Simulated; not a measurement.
# B2H3Br: results and run times by method

B2H3Br has 6 atoms, and is taken here with a charge of +1 and with spin multiplicity 2. A run at the CCSD(T)/def2-TZVPP level (152 basis functions) finished in 1.8 min, on 2 threads of an Arm Neoverse V1. Every run below took under five minutes.

Neighbour distances: B–Br 1.92 Å, B–B 1.64 Å, B–H 1.19 to 1.20 Å. Single points, run with an electronic-structure code. Settings: unrestricted. Hardware for each run: 2 threads of an Arm Neoverse V1.

| Method | Basis | Energy (hartree) | Correlation energy (hartree) | Wall time | Notes |
| --- | --- | --- | --- | --- | --- |
| PBE-D4 | def2-TZVPP (152 functions) | −2624.80932 | – | 3.2 s |  |
| r²SCAN-D4 | def2-TZVPP (152 functions) | −2625.22983 | – | 7.5 s |  |
| B3LYP-D4 | def2-TZVPP (152 functions) | −2625.32629 | – | 4.6 s |  |
| PBE0-D4 | def2-TZVPP (152 functions) | −2624.90561 | – | 4.7 s |  |
| ωB97M-V | def2-TZVPP (152 functions) | −2625.09354 | – | 19 s |  |
| B2PLYP | def2-TZVPP (152 functions) | −2624.83630 | – | 8.0 s | 11 frozen orbitals |
| MP2 | def2-QZVPP (293 functions) | −2623.99686 | −0.76242 | 37 s | 11 frozen orbitals |
| CCSD(T) | def2-TZVPP (152 functions) | −2623.67804 | −0.49560 | 1.8 min | 11 frozen orbitals |

No ratio to PBE-D4/def2-TZVPP is drawn for the higher levels, because of different settings or searches for a lower state.

The CCSD(T)/def2-TZVPP run was launched with `dft run in.yaml --threads 2 --pin off --events-out ev --progress --plain --max-ram 4352MiB`.

Each time is the wall time of a single run on a shared host, where other jobs can slow it. The program was a development build of December 2026, and later builds may differ in speed. Unless noted, its times include a search for a lower state from other starts. Results belong to these settings; their convergence is not shown here.
